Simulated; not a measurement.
# SrIn5 at 2 levels of theory: results, times and hardware

The system is a crystal of composition SrIn5. A relaxation of cell and atoms at the r²SCAN level (6 atoms, 6×6×8 k mesh) finished in 3.2 min, on 1 thread of an Arm Neoverse V1. Every run below took under five minutes.

Starting cell: 6 atoms, space group P6/mmm, edges of 6.409, 6.409 and 5.172 Å, angles of 90°, 90° and 120°, 30.66 Å³ per atom. Relaxations of cell and atoms, run with an electronic-structure code. Further output: fields on a grid. Settings: a 6×6×8 k mesh; no spin polarisation.

| Method | Basis | Relaxed volume (Å³/atom) | Gap (eV) | Wall time | Hardware |
| --- | --- | --- | --- | --- | --- |
| PBE | PAW, 420 eV | 30.58 | none | 41 s | 1 thread, Intel Xeon 6975P-C (Granite Rapids) |
| r²SCAN | PAW, 500 eV | 29.28 | none | 3.2 min | 1 thread, Arm Neoverse V1 |

No ratio is drawn from the two times, since the runs differ in hardware and settings.

The r²SCAN run was launched with `dft run input.yaml --threads 1 --pin off --max-ram 2560MiB --backend cpu --events-out ev --progress --plain --runs-dir out`.

Times are wall-clock times, each measured once on a shared host, where other jobs can slow it. The times of the program are those of a development build of December 2026. Results belong to these settings; their convergence is not shown here.
